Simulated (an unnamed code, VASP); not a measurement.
# What PBE and G₀W₀@PBE cost for K2BrCl

The system is a crystal of composition K2BrCl. A run at the G₀W₀@PBE level (4 atoms, 4×4×2 k mesh) needed 2.1 min in the unnamed code, on 2 threads of an AMD EPYC 7R13 (Zen 3).

Cell: 4 atoms, space group P4/mmm, edges of 4.567, 4.567 and 6.459 Å, angles of 90°, 33.68 Å³ per atom. Single points, computed with the unnamed code. Settings: no spin polarisation. Each run used 2 threads of an AMD EPYC 7R13 (Zen 3).

| Method | Basis | k mesh | Gap (eV) | Pressure (GPa) | Wall time | Notes |
| --- | --- | --- | --- | --- | --- | --- |
| PBE | PAW, 420 eV | 6×6×4 | 4.74 | 0.7 | 4.0 s | also forces, stress and bands on a path |
| r²SCAN | PAW, 500 eV | 6×6×4 | 5.37 | 0.0 | 5.8 s | also forces, stress and bands on a path |
| HSE06 | PAW, 420 eV | 4×4×4 | 5.94 | 0.4 | 72 s | also forces, stress and bands on a path |
| PBE0 | PAW, 420 eV | 4×4×4 | 6.66 | 0.4 | 77 s | also forces, stress and bands on a path |
| G₀W₀@PBE | PAW, 420 eV | 4×4×2 | 7.33 | – | 2.1 min | 402 empty bands; screening to 120 eV; contour deformation |

No ratio to PBE is drawn for the higher levels, since the runs differ in settings. The 7.33 eV of G₀W₀@PBE is a quasiparticle gap; its starting point has 4.74 eV.

Starting cell: 4 atoms, space group P4/mmm, edges of 4.634, 4.634 and 6.553 Å, angles of 90°, 35.18 Å³ per atom. Relaxation of cell and atoms, computed with the unnamed code. Settings: plane waves to 500 eV with PAW; a 6×6×4 k mesh; no spin polarisation. r²SCAN took 19 s on 2 threads of an AMD EPYC 7R13 (Zen 3). Result: relaxed volume 33.68 Å³/atom, gap 5.37 eV.

Another cell: 4 atoms, space group Cmmm, edges of 4.569, 4.569 and 6.459 Å, angles of 90°, 90° and 92.7°, 33.67 Å³ per atom. Single points with forces and stress, run with VASP 6.6.1. Settings: no spin polarisation.

| Method | Basis | k mesh | Gap (eV) | Pressure (GPa) | Notes |
| --- | --- | --- | --- | --- | --- |
| PBE | PAW (Br, Cl, K_sv), 520 eV | 6×6×4 | 4.72 | 0.8 | also fields on a grid |
| r²SCAN | PAW (Br, Cl, K_sv), 520 eV | 6×6×4 | 5.35 | 0.1 | also fields on a grid |
| HSE06 | PAW (Br, Cl, K_sv), 400 eV | 4×4×4 | 5.92 | 0.6 |  |

The gap is 0.63 eV wider with r²SCAN than with PBE.

The G₀W₀@PBE run was launched with `dft run input.yaml --threads 2 --pin off --max-ram 2211MiB --backend cpu --events-out ev --progress --plain --runs-dir out`.

Each time is the wall time of a single run on a host shared with other jobs, which makes it rough. The unnamed code was a development build of December 2026, and later builds may differ in speed. Gaps are read on the k mesh, which can miss the band edges. Results belong to these settings; their convergence is not shown here.
